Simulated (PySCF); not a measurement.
# The cost of calculations on C3H4BrF3O

C3H4BrF3O (SMILES CO.FC(F)=C(F)Br) has 12 atoms, and is taken here as neutral and with spin multiplicity 1. An NMR calculation at the PBE0/pcSseg-1 level (180 basis functions) needed 62 s in PySCF, on 1 thread of an Arm Neoverse N1. Every run below took under five minutes.

Neighbour distances include: C–Br 1.86 Å, C–F 1.32 to 1.33 Å, C–O 1.41 Å, C–C 1.33 Å. No bond of normal length joins C2BrF3 and CH4O, which come within 2.81 Å. NMR calculations with field gradients, run with PySCF 2.14.0 (with in-house routines). Settings: density fitting. Each one ran with 1 thread of an Arm Neoverse N1.
- CAM-B3LYP (6-31G, 98 functions): 41 s; mean C shielding 84.9 ppm, mean H shielding 30.38 ppm, HOMO–LUMO gap 9.34 eV
- PBE0 (pcSseg-1, 180 functions): 62 s; mean C shielding 66.0 ppm, mean H shielding 28.94 ppm, HOMO–LUMO gap 6.94 eV

No cost ratio is given, since the runs differ in settings.

Each time is the wall time of a single run on a shared host, where other jobs can slow it. Results belong to these settings; their convergence is not shown here.
